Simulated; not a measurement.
# How long does CCSD(T) take for BH2Se?

BH2Se has 4 atoms, and is taken here with a charge of −1 and with spin multiplicity 1. A run at the CCSD(T)/def2-TZVPPD level (128 basis functions) finished in 7.0 s, on 2 threads of an Arm Neoverse V1. Every run below took under ten seconds.

Neighbour distances: B–Se 1.93 Å, Se–H 1.55 Å, B–H 1.22 Å. Single points, run with an electronic-structure code. Settings: def2-TZVPPD (128 functions). Hardware for each run: 2 threads of an Arm Neoverse V1.
- PBE-D4: 1.3 s; energy −2427.17078 hartree
- r²SCAN-D4: 2.7 s; energy −2427.54072 hartree
- B3LYP-D4: 1.6 s; energy −2427.62136 hartree
- PBE0-D4: 1.6 s; energy −2427.24879 hartree, HOMO–LUMO gap 2.80 eV
- ωB97M-V: 6.0 s; energy −2427.41366 hartree
- CCSD(T) (10 frozen orbitals): 7.0 s; energy −2426.06595 hartree, correlation energy −0.43512 hartree

On like hardware and at like settings, r²SCAN-D4 took about 2.1 times as long as PBE-D4, ωB97M-V about 4.8 times and CCSD(T) about 5.6 times. The highest filled level lies above zero in at least one run, where the extra charge is then held only by the finite basis.

The CCSD(T) run was launched with `dft run in.yaml --threads 2 --pin off --events-out ev --progress --plain --max-ram 4352MiB`.

Times are wall-clock times, each measured once on a shared host, where other jobs can slow it. The program was a development build of December 2026, and later builds may differ in speed. Unless noted, its times include a search for a lower state from other starts. The results hold for the settings shown, and need not be converged.
